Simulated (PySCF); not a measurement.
# C7H15O2 at 2 levels of theory: results, times and hardware

C7H15O2 (SMILES CC(C)(C)CC(C)([O-])O) has 24 atoms, and is taken here with a charge of −1 and with spin multiplicity 1. An NMR calculation at the PBE0/pcSseg-1 level (228 basis functions) needed 42 s in PySCF, on 1 thread of an Arm Neoverse V1.

Neighbour distances: C–O 1.31 to 1.50 Å, C–C 1.53 to 1.57 Å, O–H 0.96 Å, C–H 1.10 to 1.11 Å. NMR calculation, run with PySCF 2.14.0 (with in-house routines). Settings: pcSseg-1 (228 functions); density fitting. PBE0 took 42 s on 1 thread of an Arm Neoverse V1. Result: mean C shielding 137.6 ppm, mean H shielding 30.32 ppm, HOMO–LUMO gap 5.33 eV.

The geometry is the same as above. Single point, computed with PySCF 2.14.0 (with in-house routines). Settings: ma-def2-SVP (237 functions); density fitting. ωB97X-D3(BJ) took 24 s on 1 thread of an Arm Neoverse V1. Result: energy −426.15824 hartree, HOMO–LUMO gap 7.33 eV.

Each time is the wall time of a single run on a shared host, where other jobs can slow it. Results belong to these settings; their convergence is not shown here.
